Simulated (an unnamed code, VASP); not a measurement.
# Ba2CaP2: results and run times by method

The system is a crystal of composition Ba2CaP2. A relaxation of cell and atoms at the r²SCAN+rVV10 level (10 atoms, 6×6×6 k mesh) finished in 2.5 min in the unnamed code, on 4 threads of an Arm Neoverse V2.

Starting cell: 10 atoms, space group Ibam, edges of 8.083 Å, angles of 123.2°, 78.1° and 131.2°, 32.24 Å³ per atom. Relaxation of cell and atoms, computed with the unnamed code. Settings: plane waves to 500 eV with PAW; a 6×6×6 k mesh; no spin polarisation. r²SCAN+rVV10 took 2.5 min on 4 threads of an Arm Neoverse V2. Result: relaxed volume 33.13 Å³/atom, gap 0.77 eV.

The cell is the same as at the start above. Single point with forces and stress, computed with VASP 6.6.1. Settings: plane waves to 500 eV with PAW (Ba_sv, Ca_sv, P); a 4×4×4 k mesh; no spin polarisation. PBEsol result: gap 0.33 eV, pressure 0.4 GPa, largest force 0.035 eV/Å.

The r²SCAN+rVV10 run was launched with `dft run input.yaml --threads 4 --pin off --max-ram 4608MiB --backend cpu --events-out ev --progress --plain --runs-dir out`.

Times are wall-clock times, each measured once on a host shared with other jobs, which makes it rough. The unnamed code was a development build of December 2026, and later builds may differ in speed. Gaps are read on the k mesh, which can miss the band edges. Results belong to these settings; their convergence is not shown here.
